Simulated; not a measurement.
# ZnSi11O24 at 3 levels of theory: results, times and hardware

The system is a supercell of composition ZnSi11O24. A run at the HSE06 level (36 atoms, 1×1×1 shifted k mesh) needed 1.7 min, on 8 threads of an Intel Xeon Platinum 8375C (Ice Lake), building on an earlier run.

Cell: 36 atoms, edges of 7.454, 7.454 and 10.042 Å, angles of 70.3°, 70.3° and 71.4°, 13.36 Å³ per atom. Single points with forces, computed with an electronic-structure code. Settings: a 1×1×1 shifted k mesh; spin-polarised; total moment held. Each run used 8 threads of an Intel Xeon Platinum 8375C (Ice Lake).

| Method | Basis | Gap (eV) | Largest force (eV/Å) | Net moment (μB) | Wall time | Notes |
| --- | --- | --- | --- | --- | --- | --- |
| PBE | PAW (an earlier set), 550 eV | 0.17 | 0.014 | 2.00 | 8.2 s |  |
| r²SCAN | PAW (an earlier set), 500 eV | 0.30 | 0.335 | 2.00 | 13 s |  |
| HSE06 | PAW (an earlier set), 420 eV | 0.98 | 0.770 | 2.00 | 1.7 min | started from an earlier run; also populations, field gradients and analysis of states |

No ratio to PBE is drawn for r²SCAN or HSE06, since the runs differ in settings. At one k point in this cell, the results of HSE06 may be off.

The HSE06 run was launched with `dft run input.yaml --threads 8 --pin off --max-ram 19783MiB --backend cpu --events-out ev --progress --plain --runs-dir out`.

Times are wall-clock times, each measured once on a shared host, where other jobs can slow it. The times of the program are those of a development build of December 2026. With spin, its times can include a search for a lower state. Gaps lie between the cell's highest filled and lowest empty level on the k mesh. The 1×1×1 mesh is coarse, and a denser one would cost more. Results belong to these settings; their convergence is not shown here.
